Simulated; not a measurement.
# The cost of calculations on Ir2Rh3

The system is a crystal of composition Ir2Rh3. A run at the r²SCAN level (10 atoms, 18×18×2 k mesh) needed 2.7 min, on 4 threads of an Arm Neoverse V1. Every run below took under five minutes.

Cell: 10 atoms, space group P-3m1, edges of 2.736, 2.736 and 22.046 Å, angles of 90°, 90° and 120°, 14.29 Å³ per atom. Single points with forces and stress, computed with an electronic-structure code. Settings: no spin polarisation. Each run used 4 threads of an Arm Neoverse V1.
- LDA (plane waves to 420 eV with PAW; 18×18×2 mesh; also bands on a path, DOS, Bader charges and populations): 94 s; no gap, pressure −16.4 GPa, largest force 0.021 eV/Å
- PBE (plane waves to 420 eV with PAW; 12×12×1 mesh): 3.5 s; no gap, pressure 0.4 GPa, largest force 0.005 eV/Å
- r²SCAN (plane waves to 500 eV with PAW; 18×18×2 mesh; also bands on a path, DOS, Bader charges, populations and fields on a grid): 2.7 min; no gap, pressure −6.7 GPa, largest force 0.030 eV/Å

No ratio to PBE is drawn for r²SCAN, since the runs differ in settings.

The r²SCAN run was launched with `dft run input.yaml --threads 4 --pin off --max-ram 8192MiB --backend cpu --events-out ev --progress --plain --runs-dir out`.

Times are wall-clock times, each measured once on a shared host, where other jobs can slow it. The program was a development build of December 2026, and later builds may differ in speed. The results hold for the settings shown, and need not be converged.
